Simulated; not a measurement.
# Timings for CH4AlNS: PBE, CCSD(T) and more

CH4AlNS has 8 atoms, and is taken here as neutral and with spin multiplicity 1. A run at the CCSD(T)/def2-TZVPP level (202 basis functions) finished in 40 s, on 2 threads of an AMD EPYC 7B13 (Zen 3). Every run below took under a minute.

Neighbour distances include: C–S 1.70 Å, Al–N 1.92 Å, Al–C 1.98 Å, C–N 1.29 Å. Single points, run with an electronic-structure code. Settings: def2-TZVPP (202 functions). Each one ran with 2 threads of an AMD EPYC 7B13 (Zen 3).
- PBE-D4: 1.9 s; energy −735.50546 hartree
- r²SCAN-D4: 3.6 s; energy −735.81879 hartree
- B3LYP-D4: 2.4 s; energy −735.97967 hartree
- PBE0-D4: 2.7 s; energy −735.56291 hartree, HOMO–LUMO gap 6.67 eV
- ωB97M-V: 7.5 s; energy −735.84707 hartree
- CCSD(T) (12 frozen orbitals): 40 s; energy −734.82068 hartree, correlation energy −0.68538 hartree

On like hardware and at like settings, r²SCAN-D4 took about 1.9 times as long as PBE-D4, ωB97M-V about 4.0 times and CCSD(T) about 22 times.

The CCSD(T) run was launched with `dft run in.yaml --threads 2 --pin off --events-out ev --progress --plain --max-ram 4352MiB`.

Times are wall-clock times, each measured once on a shared host, where other jobs can slow it. The program was a development build of December 2026, and later builds may differ in speed. Unless noted, its times include a search for a lower state from other starts. Results belong to these settings; their convergence is not shown here.
